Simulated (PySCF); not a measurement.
# Timings for C2H10OSiZn: PBE, CCSD(T) and more

C2H10OSiZn has 15 atoms, and is taken here as neutral and with spin multiplicity 1. A run at the CCSD(T)/def2-SVP level (141 basis functions) needed 43 s in PySCF, on 8 threads of an Intel Xeon 6975P-C (Granite Rapids). Every run below took under a minute.

Neighbour distances include: Zn–O 2.05 Å, Zn–C 1.94 to 2.15 Å, Si–O 1.64 Å, Zn–H 1.84 Å. The geometry comes from a search for a transition state. Single points, run with PySCF 2.14.0. Settings: density fitting. Each run used 8 threads of an Intel Xeon 6975P-C (Granite Rapids).

| Method | Basis | Energy (hartree) | Correlation energy (hartree) | HOMO–LUMO gap (eV) | Dipole (D) | Wall time | Notes |
| --- | --- | --- | --- | --- | --- | --- | --- |
| PBE-D4 | def2-TZVPP (339 functions) | −2225.80193 | – | 5.29 | 1.42 | 9.6 s |  |
| SVWN5 | def2-TZVPP (339 functions) | −2221.04794 | – | 5.27 | 1.40 | 6.9 s |  |
| r²SCAN-D4 | def2-TZVPP (339 functions) | −2226.29130 | – | 5.93 | 1.42 | 16 s |  |
| B3LYP-D4 | def2-TZVPP (339 functions) | −2226.51737 | – | 6.78 | 1.35 | 9.0 s |  |
| PBE0-D4 | def2-TZVPP (339 functions) | −2225.86521 | – | 7.29 | 1.38 | 9.0 s |  |
| ωB97M-V | def2-TZVPP (339 functions) | −2226.20634 | – | 10.84 | 1.34 | 34 s |  |
| PBE-QIDH | def2-TZVPP (339 functions) | −2225.50857 | – | – | – | 8.7 s | 17 frozen orbitals |
| MP2 | def2-TZVPP (339 functions) | −2224.49145 | −1.27961 | – | – | 3.6 s | 17 frozen orbitals |
| CCSD(T) | def2-SVP (141 functions) | −2223.66550 | −0.98598 | – | – | 43 s | 17 frozen orbitals |

With matching settings and hardware, r²SCAN-D4/def2-TZVPP took about 1.7 times as long as PBE-D4/def2-TZVPP, ωB97M-V/def2-TZVPP about 3.6 times and PBE-QIDH/def2-TZVPP about as long. No ratio to PBE-D4/def2-TZVPP is drawn for MP2/def2-TZVPP or CCSD(T)/def2-SVP, because of different settings or possibly different loads on the hosts.

The CCSD(T)/def2-SVP run was launched with `python input.py`.

Each time is the wall time of a single run on a shared host, where other jobs can slow it. The results hold for the settings shown, and need not be converged.
